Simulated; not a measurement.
# AlSiHS at 10 levels of theory: results, times and hardware

AlSiHS (SMILES [AlH].[Si-]#[S+]) has 4 atoms, and is taken here as neutral and with spin multiplicity 1. A run at the CCSD(T)/cc-pVTZ level (116 basis functions) finished in 14 s, on 1 thread of an Intel Xeon at 2.5 GHz (Skylake/Cascade Lake). Every run below took under a minute.

Neighbour distances: Si–S 1.93 Å, Al–H 1.61 Å. No bond of normal length joins AlH and SiS, which come within 3.19 Å. Single points, computed with an electronic-structure code. Settings: cc-pVTZ (116 functions). Hardware for each run: 1 thread of an Intel Xeon at 2.5 GHz (Skylake/Cascade Lake).

| Method | Energy (hartree) | Correlation energy (hartree) | Wall time | Notes |
| --- | --- | --- | --- | --- |
| BLYP-D3(BJ) | −930.72480 | – | 3.9 s |  |
| PBE-D4 | −930.24880 | – | 3.3 s |  |
| r²SCAN | −930.60934 | – | 6.3 s |  |
| B3LYP | −930.76334 | – | 4.5 s |  |
| LC-ωPBE | −930.37560 | – | 5.1 s |  |
| ωB97M-V | −930.65452 | – | 15 s |  |
| B2PLYP | −930.34427 | – | 8.4 s | 15 frozen orbitals |
| MP2 | −929.28931 | −0.32528 | 6.3 s | 15 frozen orbitals |
| RPA@PBE | −929.53668 | −0.60253 | 6.9 s | 15 frozen orbitals |
| CCSD(T) | −929.34988 | −0.38585 | 14 s | 15 frozen orbitals |

With matching settings and hardware, r²SCAN took about 1.9 times as long as PBE-D4, ωB97M-V about 4.6 times and B2PLYP about 2.5 times. No ratio to PBE-D4 is drawn for MP2, RPA@PBE or CCSD(T), because of different settings or searches for a lower state. MP2 gives 84 % of the correlation energy of CCSD(T).

The CCSD(T) run was launched with `dft run molecule.yaml --threads 1 --pin off --max-ram 2610MiB --events-out events.jsonl --progress --plain --runs-dir runs`.

Each time is the wall time of a single run on a shared host, where other jobs can slow it. The times of the program are those of a development build of December 2026. Unless noted, its times include a search for a lower state from other starts. Results belong to these settings; their convergence is not shown here.
